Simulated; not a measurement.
# How long does PBE0 take for C3H7K?

C3H7K (SMILES CC[CH2][K]) has 11 atoms, and is taken here as neutral and with spin multiplicity 3, which need not be its ground state. A run at the PBE0/def2-TZVPD level (210 basis functions) took 29 s, on 2 threads of an AMD EPYC (Zen 3). Every run below took under a minute.

Neighbour distances: K–C 2.72 Å, C–C 1.52 to 1.53 Å, C–H 1.10 to 1.11 Å. Single point, run with an electronic-structure code. Settings: def2-TZVPD (210 functions); unrestricted. PBE0 took 29 s on 2 threads of an AMD EPYC (Zen 3). Result: energy −718.07664 hartree.

Another geometry was used too. Neighbour distances: K–C 2.74 Å, C–C 1.52 Å, C–H 1.09 to 1.10 Å. Single point, run with an electronic-structure code. Settings: def2-SVP (101 functions); unrestricted; no search from other starts. r²SCAN-D4 took 11 s on 2 threads of an AMD EPYC (Zen 3). Result: energy −718.08005 hartree.

The PBE0/def2-TZVPD run was launched with `dft run input.yaml --threads 2 --pin off --max-ram 4350MiB --events-out events.jsonl --progress --plain --runs-dir runs`.

Times are wall-clock times, each measured once on a shared host, where other jobs can slow it. The times of the program are those of a development build of December 2026. Unless noted, its times include a search for a lower state from other starts. Results belong to these settings; their convergence is not shown here.
